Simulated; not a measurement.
# The cost of calculations on C2H8BNNa

C2H8BNNa has 13 atoms, and is taken here with a charge of +1 and with spin multiplicity 1. A run at the r²SCAN-D4/def2-SVP level (111 basis functions) needed 2.4 s, on 2 threads of an Arm Neoverse V1.

Neighbour distances include: Na–N 2.41 Å, Na–C 2.90 to 3.00 Å, Na–B 2.34 Å, B–N 1.41 Å. Single points, run with an electronic-structure code. Each run used 2 threads of an Arm Neoverse V1.
- r²SCAN-D4 (def2-SVP, 111 functions; no search from other starts): 2.4 s; energy −322.50055 hartree
- HF (STO-3G, 37 functions): 0.16 s; energy −317.46370 hartree

No cost ratio is given, since the runs differ in settings.

The r²SCAN-D4/def2-SVP run was launched with `dft run input.yaml --threads 2 --pin off --max-ram 4350MiB --events-out events.jsonl --progress --plain --runs-dir runs`.

Each time is the wall time of a single run on a shared host, where other jobs can slow it. The times of the program are those of a development build of December 2026. Unless noted, its times include a search for a lower state from other starts. Results belong to these settings; their convergence is not shown here.
